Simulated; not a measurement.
Timings for CH5B2N: PBE, MP2 and more

CH5B2N has 9 atoms, and is taken here with a charge of +1 and with spin multiplicity 2. A run at the MP2/def2-QZVPP level (378 basis functions) finished in 27 s, on 2 threads of an Arm Neoverse V2.

Neighbour distances include: C–N 1.44 Å, B–N 1.46 Å, B–C 1.46 to 1.67 Å, B–B 1.72 Å. Single points, computed with an electronic-structure code. Settings: unrestricted. Hardware for each run: 2 threads of an Arm Neoverse V2.

Method     Basis                       Energy (hartree)  Correlation energy (hartree)  Wall time  Notes
PBE-D4     def2-TZVPP (194 functions)  −145.05416        –                             3.2 s
r²SCAN-D4  def2-TZVPP (194 functions)  −145.16642        –                             7.0 s
B3LYP-D4   def2-TZVPP (194 functions)  −145.26930        –                             4.4 s
PBE0-D4    def2-TZVPP (194 functions)  −145.07310        –                             4.0 s
ωB97M-V    def2-TZVPP (194 functions)  −145.18077        –                             14 s
B2PLYP     def2-TZVPP (194 functions)  −145.11511        –                             6.5 s      4 frozen orbitals
MP2        def2-TZVPP (194 functions)  −144.85000        −0.54508                      3.5 s      4 frozen orbitals
MP2        def2-QZVPP (378 functions)  −144.89217        −0.58036                      27 s       4 frozen orbitals

No ratio to PBE-D4/def2-TZVPP is drawn for the higher levels, because of different settings or searches for a lower state.

The MP2/def2-QZVPP run was launched with:
    dft run in.yaml --threads 2 --pin off --events-out ev --progress --plain --max-ram 4352MiB

Times are wall-clock times, each measured once on a host shared with other jobs, which makes it rough. The times of the program are those of a development build of December 2026. Unless noted, its times include a search for a lower state from other starts. The results hold for the settings shown, and need not be converged.
